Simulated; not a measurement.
# C3H8AlGa: results and run times by method

C3H8AlGa has 13 atoms, and is taken here as neutral and with spin multiplicity 1. A run at the r²SCAN-D4/def2-SVP level (132 basis functions) needed 3.3 s, on 2 threads of an Arm Neoverse V1.

Neighbour distances include: Ga–Al 2.67 Å, Al–C 2.04 Å, C–C 1.49 to 1.52 Å, Al–H 1.55 to 1.69 Å. Single points, run with an electronic-structure code. Hardware for each run: 2 threads of an Arm Neoverse V1.
- r²SCAN-D4 (def2-SVP, 132 functions; no search from other starts): 3.3 s; energy −2285.83007 hartree
- HF (STO-3G, 50 functions): 1.1 s; energy −2256.57454 hartree

No cost ratio is given, since the runs differ in settings.

The r²SCAN-D4/def2-SVP run was launched with `dft run input.yaml --threads 2 --pin off --max-ram 4350MiB --events-out events.jsonl --progress --plain --runs-dir runs`.

Times are wall-clock times, each measured once on a host shared with other jobs, which makes it rough. The times of the program are those of a development build of December 2026. Unless noted, its times include a search for a lower state from other starts. Results belong to these settings; their convergence is not shown here.
